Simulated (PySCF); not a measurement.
# How long does PBE0 take for C2H3I?

C2H3I (SMILES C[C]=[I+]) has 6 atoms, and is taken here with a charge of +1 and with spin multiplicity 2. A run at the PBE0-D3(BJ)/def2-TZVP level (130 basis functions) needed 6.1 s in PySCF, on 1 thread of an Arm Neoverse V1.

Neighbour distances: C–I 1.93 Å, C–C 1.42 Å, C–H 1.10 to 1.11 Å. Single points, run with PySCF 2.14.0 (with in-house routines). Settings: def2-TZVP (130 functions); unrestricted; density fitting; core potential. Each one ran with 1 thread of an Arm Neoverse V1.
- OPBE: 9.2 s; energy −375.74003 hartree
- BHandHLYP: 6.5 s; energy −375.24193 hartree
- LC-ωPBE: 12 s; energy −375.31176 hartree
- PBE0-D3(BJ): 6.1 s; energy −375.26219 hartree

On like hardware and at like settings, PBE0-D3(BJ) took about 0.66 times as long as OPBE. A ratio under one can come from fewer iterations or a quieter host.

Each time is the wall time of a single run on a shared host, where other jobs can slow it. Results belong to these settings; their convergence is not shown here.
